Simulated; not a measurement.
The cost of calculations on InBiP6

The system is a crystal of composition InBiP6. A relaxation of cell and atoms at the r²SCAN level (16 atoms, 6×6×6 k mesh) needed 2.4 min, on 2 threads of an AMD EPYC 9R45 (Zen 5). Every run below took under five minutes.

Starting cell: 16 atoms, space group R-3m, edges of 7.455, 7.455 and 8.598 Å, angles of 64.3°, 64.3° and 60°, 22.39 Å³ per atom. Relaxation of cell and atoms, computed with an electronic-structure code. Settings: plane waves to 500 eV with PAW; a 6×6×6 k mesh; no spin polarisation. r²SCAN took 2.4 min on 2 threads of an AMD EPYC 9R45 (Zen 5). Result: relaxed volume 22.11 Å³/atom, no gap.

Starting cell: 16 atoms, space group R-3m, edges of 7.420, 7.420 and 8.311 Å, angles of 63.5°, 63.5° and 60°, 21.22 Å³ per atom. Relaxation of cell and atoms, computed with an electronic-structure code. Further output: fields on a grid. Settings: plane waves to 420 eV with PAW; a 6×6×6 k mesh; no spin polarisation. PBEsol took 3.9 min on 2 threads of an Arm Neoverse V2. Result: relaxed volume 21.12 Å³/atom, no gap.

The r²SCAN run was launched with:
    dft run input.yaml --threads 2 --pin off --max-ram 5120MiB --backend cpu --events-out ev --progress --plain --runs-dir out

Each time is the wall time of a single run on a host shared with other jobs, which makes it rough. The times of the program are those of a development build of December 2026. The results hold for the settings shown, and need not be converged.
